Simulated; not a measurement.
# How long does r²SCAN take for CHLiOSi?

CHLiOSi has 5 atoms, and is taken here as neutral and with spin multiplicity 1. A run at the r²SCAN-D4/def2-SVP level (60 basis functions) took 6.3 s, on 1 thread of an Intel Xeon at 2.5 GHz (Skylake/Cascade Lake). Every run below took under ten seconds.

Neighbour distances include: Si–C 1.78 Å, Li–Si 2.59 Å, C–O 1.19 Å, Li–O 2.00 Å. Single points, run with an electronic-structure code. Each run used 1 thread of an Intel Xeon at 2.5 GHz (Skylake/Cascade Lake).

| Method | Basis | Energy (hartree) | Wall time | Notes |
| --- | --- | --- | --- | --- |
| r²SCAN-D4 | def2-SVP (60 functions) | −410.50320 | 6.3 s | no search from other starts |
| HF | STO-3G (25 functions) | −404.62371 | 1.0 s |  |

No cost ratio is given, since the runs differ in settings.

The r²SCAN-D4/def2-SVP run was launched with `dft run input.yaml --threads 1 --pin off --max-ram 2610MiB --events-out events.jsonl --progress --plain --runs-dir runs`.

Each time is the wall time of a single run on a host shared with other jobs, which makes it rough. The times of the program are those of a development build of December 2026. Unless noted, its times include a search for a lower state from other starts. Results belong to these settings; their convergence is not shown here.
